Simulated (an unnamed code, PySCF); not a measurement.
# C4H4O2: results and run times by method

C4H4O2 (SMILES C=C=CC(=O)O) has 10 atoms, and is taken here as neutral and with spin multiplicity 1. A run at the CCSD(T)/def2-SVP level (104 basis functions) took 11 s in the unnamed code, on 2 threads of an Intel Xeon at 2.7 GHz.

Neighbour distances: C–O 1.21 to 1.35 Å, C–C 1.31 to 1.49 Å, O–H 0.97 Å, C–H 1.09 to 1.10 Å. Single points, computed with the unnamed code. Each one ran with 2 threads of an Intel Xeon at 2.7 GHz.

| Method | Basis | Energy (hartree) | Correlation energy (hartree) | Wall time | Notes |
| --- | --- | --- | --- | --- | --- |
| MP2 | def2-TZVPP (242 functions) | −304.68925 | −1.08095 | 8.4 s | 6 frozen orbitals |
| CCSD(T) | def2-SVP (104 functions) | −304.19201 | −0.94059 | 11 s | 6 frozen orbitals |

No ratio is drawn from the two times, since the runs differ in settings.

Another geometry was used too. Neighbour distances: C–O 1.20 to 1.35 Å, C–C 1.29 to 1.47 Å, O–H 0.97 Å, C–H 1.08 Å. NMR calculation, computed with PySCF 2.14.0 (with in-house routines). Settings: pcSseg-1 (122 functions); density fitting; WP04. Result: mean C shielding 29.9 ppm, mean H shielding 26.40 ppm, HOMO–LUMO gap 5.59 eV.

Another geometry was used too. Neighbour distances: C–O 1.21 to 1.34 Å, C–C 1.29 to 1.47 Å, O–H 0.97 Å, C–H 1.08 Å. Single point, computed with the unnamed code. Settings: def2-SVP (104 functions); no search from other starts. r²SCAN-D4 took 1.9 s on 2 threads of an Intel Xeon at 2.7 GHz. Result: energy −304.84129 hartree.

The CCSD(T)/def2-SVP run was launched with `dft run input.yaml --threads 2 --pin off --max-ram 4350MiB --events-out events.jsonl --progress --plain --runs-dir runs`.

Times are wall-clock times, each measured once on a shared host, where other jobs can slow it. The times of the unnamed code are those of a development build of December 2026. Unless noted, its times include a search for a lower state from other starts. The results hold for the settings shown, and need not be converged.
